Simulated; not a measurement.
# What PBE and CCSD(T) cost for AlBH3SO

AlBH3SO has 7 atoms, and is taken here with a charge of −1 and with spin multiplicity 1. A run at the CCSD(T)/def2-TZVPPD level (227 basis functions) needed 88 s, on 2 threads of an Arm Neoverse V2. Every run below took under five minutes.

Neighbour distances include: S–O 1.77 Å, B–S 1.92 Å, Al–O 1.87 Å, B–O 1.48 Å. Single points, computed with an electronic-structure code. Settings: def2-TZVPPD (227 functions). Each one ran with 2 threads of an Arm Neoverse V2.
- PBE-D4: 2.8 s; energy −742.18265 hartree
- r²SCAN-D4: 6.0 s; energy −742.49218 hartree
- B3LYP-D4: 4.2 s; energy −742.66472 hartree
- PBE0-D4: 3.8 s; energy −742.23422 hartree, HOMO–LUMO gap 3.16 eV
- ωB97M-V: 14 s; energy −742.52792 hartree
- CCSD(T) (12 frozen orbitals): 88 s; energy −741.49755 hartree, correlation energy −0.68328 hartree

At the same numerical settings on the same kind of machine, r²SCAN-D4 took about 2.1 times as long as PBE-D4, ωB97M-V about 4.8 times and CCSD(T) about 31 times.

The CCSD(T) run was launched with `dft run in.yaml --threads 2 --pin off --events-out ev --progress --plain --max-ram 4352MiB`.

Each time is the wall time of a single run on a shared host, where other jobs can slow it. The program was a development build of December 2026, and later builds may differ in speed. Unless noted, its times include a search for a lower state from other starts. Results belong to these settings; their convergence is not shown here.
